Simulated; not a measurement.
# The cost of calculations on CHGa

CHGa has 3 atoms, and is taken here as neutral and with spin multiplicity 5, which need not be its ground state. A run at the full CI/cc-pVDZ level (46 basis functions) took 1.8 min, on one NVIDIA H100 GPU and 2 threads of an AMD EPYC 7R13 (Zen 3).

Neighbour distances: Ga–C 1.90 Å, Ga–H 1.57 Å. Single points, run with an electronic-structure code.

| Method | Basis | Energy (hartree) | Correlation energy (hartree) | Wall time | Hardware | Notes |
| --- | --- | --- | --- | --- | --- | --- |
| PBE | cc-pVTZ (87 functions) | −1962.94080 | – | 6.0 s | 1 thread, AMD EPYC 7R13 (Zen 3) | unrestricted |
| r²SCAN | cc-pVTZ (87 functions) | −1963.26376 | – | 12 s | 1 thread, AMD EPYC 7R13 (Zen 3) | unrestricted |
| HF | cc-pVTZ (87 functions) | −1961.51101 | – | 4.1 s | 1 thread, AMD EPYC 7R13 (Zen 3) | unrestricted |
| B3LYP | cc-pVTZ (87 functions) | −1963.33543 | – | 12 s | 1 thread, AMD EPYC 7R13 (Zen 3) | unrestricted |
| PBE0 | cc-pVTZ (87 functions) | −1962.98854 | – | 8.0 s | 1 thread, AMD EPYC 7R13 (Zen 3) | unrestricted |
| ωB97M-V | cc-pVTZ (87 functions) | −1963.16222 | – | 28 s | 1 thread, AMD EPYC 7R13 (Zen 3) | unrestricted |
| B2PLYP | cc-pVTZ (87 functions) | −1962.83438 | – | 8.5 s | 1 thread, AMD EPYC 7R13 (Zen 3) | 15 frozen orbitals; unrestricted |
| RPA@PBE | cc-pVTZ (87 functions) | −1961.77444 | −0.29934 | 8.0 s | 1 thread, AMD EPYC 7R13 (Zen 3) | 15 frozen orbitals; unrestricted |
| CCSD(T) | cc-pVTZ (87 functions) | −1961.67132 | −0.16029 | 15 s | 1 thread, AMD EPYC 7R13 (Zen 3) | 15 frozen orbitals; unrestricted |
| CCSDT(Q) | cc-pVTZ (87 functions) | −1961.67277 | −0.16174 | 12 s | 1 × NVIDIA H100 + 2 threads, AMD EPYC 7R13 (Zen 3) | 15 frozen orbitals; unrestricted |
| CCSDTQ | cc-pVDZ (46 functions) | −1961.56607 | −0.13508 | 37 s | 1 × NVIDIA H100 + 2 threads, AMD EPYC 7R13 (Zen 3) | 15 frozen orbitals; unrestricted |
| full CI | cc-pVDZ (46 functions) | −1961.56567 | – | 1.8 min | 1 × NVIDIA H100 + 2 threads, AMD EPYC 7R13 (Zen 3) | 15 frozen orbitals; restricted open-shell |

No ratio to PBE/cc-pVTZ is drawn for the higher levels, because of different hardware or settings or searches for a lower state. CCSDT(Q)/cc-pVTZ lies 1.45 millihartree below CCSD(T)/cc-pVTZ.

The full CI/cc-pVDZ run was launched with `dft run in.yaml --threads 2 --pin off --events-out ev --progress --plain --max-ram 49920MiB --backend cuda --devices 0, --max-vram 37GiB`.

Times are wall-clock times, each measured once on a shared host, where other jobs can slow it. Other jobs may have used the GPU too. The program was a development build of December 2026, and later builds may differ in speed. Unless noted, its times include a search for a lower state from other starts. Results belong to these settings; their convergence is not shown here.
